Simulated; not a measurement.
# How long does CCSD(T) take for Be5?

Be5 has 5 atoms, and is taken here as neutral and with spin multiplicity 1. A run at the CCSD(T)/def2-TZVPP level (95 basis functions) needed 3.2 s, on 4 threads of an Arm Neoverse V2, building on an earlier run.

Neighbour distances: Be–Be 2.01 to 2.07 Å. Single points, run with an electronic-structure code. Hardware for each run: 4 threads of an Arm Neoverse V2.

| Method | Basis | Energy (hartree) | Correlation energy (hartree) | HOMO–LUMO gap (eV) | Wall time | Notes |
| --- | --- | --- | --- | --- | --- | --- |
| BLYP | def2-TZVP (95 functions) | −73.51014 | – | 0.95 | 0.75 s | no search from other starts; started from an earlier run |
| PBE | def2-TZVP (95 functions) | −73.40487 | – | 0.88 | 0.81 s | no search from other starts; started from an earlier run |
| r²SCAN | def2-TZVP (95 functions) | −73.50245 | – | 1.01 | 1.5 s | no search from other starts; started from an earlier run |
| HF | 6-31G (45 functions) | −72.89940 | – | 5.85 | 0.15 s | no search from other starts |
| B3LYP | def2-TZVP (95 functions) | −73.56361 | – | 1.93 | 0.85 s | no search from other starts; started from an earlier run |
| PBE0 | def2-TZVP (95 functions) | −73.41756 | – | 2.13 | 1.1 s | started from an earlier run |
| ωB97M-V | def2-TZVP (95 functions) | −73.48930 | – | 5.63 | 2.3 s | no search from other starts; started from an earlier run |
| MP2 | def2-TZVP (95 functions) | −73.34862 | −0.41076 | – | 0.60 s | no frozen orbitals; no search from other starts; started from an earlier run |
| RPA@PBE | def2-TZVP (95 functions) | −73.65550 | −0.73874 | – | 1.0 s | no frozen orbitals; no search from other starts; started from an earlier run |
| CCSD(T) | def2-TZVPP (95 functions) | −73.39655 | −0.45869 | – | 3.2 s | no frozen orbitals; no search from other starts; started from an earlier run |

No ratio to PBE/def2-TZVP is drawn for the higher levels, because of different settings or a start from an earlier run.

The CCSD(T)/def2-TZVPP run was launched with `dft run in.yaml --threads 4 --pin off --events-out ev --progress --plain --max-ram 3916MiB`.

Each time is the wall time of a single run on a host shared with other jobs, which makes it rough. The program was a development build of December 2026, and later builds may differ in speed. Unless noted, its times include a search for a lower state from other starts. The results hold for the settings shown, and need not be converged.
